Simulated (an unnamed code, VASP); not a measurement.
The cost of calculations on NaP3Te2

The system is a crystal of composition NaP3Te2. A relaxation of cell and atoms at the r²SCAN+rVV10 level (6 atoms, 8×8×8 k mesh) took 2.0 min in the unnamed code, on 2 threads of an AMD EPYC 7R13 (Zen 3).

Starting cell: 6 atoms, space group Immm, edges of 7.003 Å, angles of 148.1°, 133.2° and 57.8°, 21.89 Å³ per atom. Relaxation of cell and atoms, computed with the unnamed code. Settings: plane waves to 500 eV with PAW; an 8×8×8 k mesh; no spin polarisation. r²SCAN+rVV10 took 2.0 min on 2 threads of an AMD EPYC 7R13 (Zen 3). Result: relaxed volume 22.16 Å³/atom, no gap.

A busy host probably lengthened the run of r²SCAN+rVV10.

The cell is the same as at the start above. Single point with forces and stress, computed with VASP 6.6.1. Settings: plane waves to 500 eV with PAW (Na_pv, P, Te); a 6×6×6 k mesh; no spin polarisation; PBEsol. Result: no gap, pressure 0.1 GPa, largest force 0.005 eV/Å.

The r²SCAN+rVV10 run was launched with:
    dft run input.yaml --threads 2 --pin off --max-ram 20275MiB --backend cpu --events-out ev --progress --plain --runs-dir out

Each time is the wall time of a single run on a shared host, where other jobs can slow it. The times of the unnamed code are those of a development build of December 2026. The results hold for the settings shown, and need not be converged.
